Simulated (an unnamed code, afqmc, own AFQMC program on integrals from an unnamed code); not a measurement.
# The cost of calculations on C4H6F2

C4H6F2 has 12 atoms, and is taken here as neutral and with spin multiplicity 1. A run at the CCSD(T)/def2-QZVPP level (522 basis functions) needed 2.7 min in the unnamed code, on one NVIDIA H100 GPU and 1 thread of an AMD EPYC 7R13 (Zen 3).

Neighbour distances: C–F 1.35 to 1.36 Å, C–C 1.53 to 1.55 Å, C–H 1.10 Å. Single points, run with the unnamed code. Each one ran with one NVIDIA H100 GPU and 1 thread of an AMD EPYC 7R13 (Zen 3).

| Method | Basis | Energy (hartree) | Correlation energy (hartree) | Wall time | Notes |
| --- | --- | --- | --- | --- | --- |
| PBE | def2-TZVP (222 functions) | −355.45026 | – | 6.0 s | unrestricted |
| r²SCAN | def2-TZVP (222 functions) | −355.67207 | – | 9.5 s | unrestricted |
| HF | def2-SVP (114 functions) | −353.54763 | – | 2.8 s | unrestricted |
| B3LYP | def2-TZVP (222 functions) | −355.85163 | – | 7.0 s | unrestricted |
| PBE0 | def2-TZVP (222 functions) | −355.47302 | – | 7.5 s | unrestricted |
| ωB97M-V | def2-TZVP (222 functions) | −355.72716 | – | 7.5 s | unrestricted |
| B2PLYP | def2-TZVP (222 functions) | −355.59135 | – | 7.5 s | 6 frozen orbitals; unrestricted |
| CCSD(T) | def2-TZVPP (270 functions) | −355.20883 | −1.24070 | 7.0 s | 6 frozen orbitals |
| CCSD(T) | def2-QZVPP (522 functions) | −355.30891 | −1.32544 | 2.7 min | 6 frozen orbitals |

No ratio to PBE/def2-TZVP is drawn for the higher levels, because of different settings or searches for a lower state.

The geometry is the same as above. Single point, computed with afqmc (an in-house AFQMC program). Settings: def2-SVP (114 functions); 36 correlated electrons; integrals made beforehand. AFQMC/CISD (phaseless, with the CISD trial state; statistical error 0.47 millihartree) result: energy −354.53561 hartree.

The CCSD(T)/def2-QZVPP run was launched with `dft run in.yaml --threads 1 --pin off --events-out ev --progress --plain --max-ram 24576MiB --backend cuda --devices 0, --max-vram 18GiB`.

Times are wall-clock times, each measured once on a shared host, where other jobs can slow it. Other jobs may have used the GPU too. The times of the unnamed code are those of a development build of December 2026. Unless noted, its times include a search for a lower state from other starts. Results belong to these settings; their convergence is not shown here.
